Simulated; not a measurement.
# GaGeH5OF: results and run times by method

GaGeH5OF has 9 atoms, and is taken here with a charge of +1 and with spin multiplicity 1. A run at the r²SCAN-D4/def2-SVP level (117 basis functions) needed 1.1 s, on 2 threads of an Intel Xeon 6975P-C (Granite Rapids). Every run below took under ten seconds.

Neighbour distances include: Ge–F 2.00 Å, Ga–F 2.15 Å, Ga–O 2.06 Å, Ge–H 1.62 Å. Single points, computed with an electronic-structure code. Each run used 2 threads of an Intel Xeon 6975P-C (Granite Rapids).
- r²SCAN-D4 (def2-SVP, 117 functions; no search from other starts): 1.1 s; energy −4178.96557 hartree, HOMO–LUMO gap 2.98 eV
- HF (STO-3G, 51 functions): 0.24 s; energy −4127.25509 hartree

No ratio is drawn from the two times, since the runs differ in settings.

The r²SCAN-D4/def2-SVP run was launched with `dft run input.yaml --threads 2 --pin off --max-ram 4350MiB --events-out events.jsonl --progress --plain --runs-dir runs`.

Each time is the wall time of a single run on a host shared with other jobs, which makes it rough. The times of the program are those of a development build of December 2026. Unless noted, its times include a search for a lower state from other starts. Results belong to these settings; their convergence is not shown here.
